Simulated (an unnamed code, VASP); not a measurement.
# InAl3Sb4: results and run times by method

The system is a crystal of composition InAl3Sb4. A run at the HSE06 level (8 atoms, 2×2×2 k mesh) finished in 19 s in the unnamed code, on one NVIDIA H100 GPU and 2 threads of an AMD EPYC 7R13 (Zen 3).

Cell: 8 atoms, space group P-43m, edges of 6.267 Å, angles of 90°, 30.77 Å³ per atom. Single points with forces, stress and bands on a path, run with the unnamed code. Settings: no spin polarisation.
- PBE (plane waves to 420 eV with PAW; 4×4×4 mesh): 6.4 s on 2 threads of an Arm Neoverse V2; gap 0.88 eV, pressure 1.3 GPa, largest force 0.055 eV/Å
- r²SCAN (plane waves to 500 eV with PAW; 4×4×4 mesh): 13 s on 2 threads of an Arm Neoverse V2; gap 1.21 eV, pressure 0.0 GPa, largest force 0.008 eV/Å
- HSE06 (plane waves to 420 eV with PAW; 2×2×2 mesh; also fields on a grid): 19 s on one NVIDIA H100 GPU and 2 threads of an AMD EPYC 7R13 (Zen 3); gap 1.54 eV, pressure 0.0 GPa, largest force 0.013 eV/Å
- PBE0 (plane waves to 420 eV with PAW; 2×2×2 mesh): 19 s on one NVIDIA H100 GPU and 2 threads of an AMD EPYC 7R13 (Zen 3); gap 2.20 eV, pressure −0.1 GPa, largest force 0.003 eV/Å

No ratio to PBE is drawn for r²SCAN, HSE06 or PBE0, since the runs differ in hardware or settings.

Starting cell: 8 atoms, space group P-43m, edges of 6.320 Å, angles of 90°, 31.55 Å³ per atom. Relaxation of cell and atoms, computed with VASP 6.6.1. Settings: plane waves to 550 eV with PAW (Al, In_d, Sb); a 4×4×4 k mesh; no spin polarisation; r²SCAN with 1 MPI rank on an Intel Xeon. Result: relaxed volume 30.85 Å³/atom, gap 1.19 eV.

r²SCAN includes a first relaxation with PBE.

Each step of the r²SCAN (VASP) run was launched with `mpirun -np 1 vasp_std > vasp.out`.

Times are wall-clock times, each measured once on a shared host, where other jobs can slow it. Other jobs may have used the GPU too. The times of the unnamed code are those of a development build of December 2026. Gaps are read on the k mesh, which can miss the band edges. Results belong to these settings; their convergence is not shown here.
